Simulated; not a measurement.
What PBE and CCSD(T) cost for CH5FOSiTe

CH5FOSiTe (SMILES C[Si](O)(F)[TeH]) has 10 atoms, and is taken here as neutral and with spin multiplicity 1. A run at the CCSD(T)/def2-TZVPP level (255 basis functions) finished in 3.1 min, on 4 threads of an AMD EPYC 9R14 (Zen 4). Every run below took under five minutes.

Neighbour distances include: Si–Te 2.50 Å, Si–F 1.60 Å, Si–O 1.63 Å, Si–C 1.84 Å. Single points, computed with an electronic-structure code. Settings: core potential. Each run used 4 threads of an AMD EPYC 9R14 (Zen 4).

Method     Basis                       Energy (hartree)  Correlation energy (hartree)  HOMO–LUMO gap (eV)  Dipole (D)  Wall time  Notes
PBE-D4     def2-TZVPP (255 functions)  −773.58331        –                             4.15                0.71        1.9 s      also forces
r²SCAN-D4  def2-TZVPP (255 functions)  −773.94780        –                             4.63                0.69        3.2 s      also forces
PBE0-D4    def2-TZVPP (255 functions)  −773.63760        –                             6.02                –           2.5 s
ωB97M-V    def2-TZVPP (255 functions)  −773.84814        –                             9.94                0.69        8.0 s      also forces
ωB97X-V    def2-TZVPP (255 functions)  −773.83360        –                             10.24               –           5.5 s
B2PLYP     def2-TZVPP (255 functions)  −773.53177        –                             –                   –           4.4 s      12 frozen orbitals
MP2        def2-QZVPP (473 functions)  −772.78573        −1.47729                      –                   –           15 s       12 frozen orbitals
CCSD(T)    def2-TZVPP (255 functions)  −772.57815        −1.29124                      –                   –           3.1 min    12 frozen orbitals

With matching settings and hardware, r²SCAN-D4/def2-TZVPP took about 1.7 times as long as PBE-D4/def2-TZVPP, and ωB97M-V/def2-TZVPP about 4.3 times. No ratio to PBE-D4/def2-TZVPP is drawn for the other higher levels, since the runs differ in settings.

The CCSD(T)/def2-TZVPP run was launched with:
    dft run in.yaml --threads 4 --pin off --events-out ev --progress --plain --max-ram 10444MiB

Each time is the wall time of a single run on a host shared with other jobs, which makes it rough. The times of the program are those of a development build of December 2026. Unless noted, its times include a search for a lower state from other starts. Results belong to these settings; their convergence is not shown here.
